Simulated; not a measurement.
# The cost of calculations on C3H2F4O

C3H2F4O (SMILES O=CC(F)C(F)(F)F) has 10 atoms, and is taken here as neutral and with spin multiplicity 1. A run at the CCSD(T)/def2-SVP level (122 basis functions) took 32 s, on 2 threads of an Arm Neoverse V2.

Neighbour distances: C–F 1.33 to 1.36 Å, C–O 1.19 Å, C–C 1.52 to 1.53 Å, C–H 1.10 to 1.12 Å. Single points, computed with an electronic-structure code. Hardware for each run: 2 threads of an Arm Neoverse V2.
- MP2 (def2-TZVPP, 276 functions; 8 frozen orbitals): 8.1 s; energy −589.31490 hartree, correlation energy −1.68494 hartree
- CCSD(T) (def2-SVP, 122 functions; 8 frozen orbitals): 32 s; energy −588.26479 hartree, correlation energy −1.35853 hartree

No cost ratio is given, since the runs differ in settings.

Another geometry was used too. Neighbour distances: C–F 1.33 to 1.36 Å, C–O 1.19 Å, C–C 1.53 to 1.54 Å, C–H 1.10 Å. Single point, run with an electronic-structure code. Settings: def2-SVP (122 functions); no search from other starts. r²SCAN-D4 took 2.1 s on 2 threads of an Arm Neoverse V2. Result: energy −589.38088 hartree.

The CCSD(T)/def2-SVP run was launched with `dft run input.yaml --threads 2 --pin off --max-ram 4350MiB --events-out events.jsonl --progress --plain --runs-dir runs`.

Each time is the wall time of a single run on a host shared with other jobs, which makes it rough. The times of the program are those of a development build of December 2026. Unless noted, its times include a search for a lower state from other starts. The results hold for the settings shown, and need not be converged.
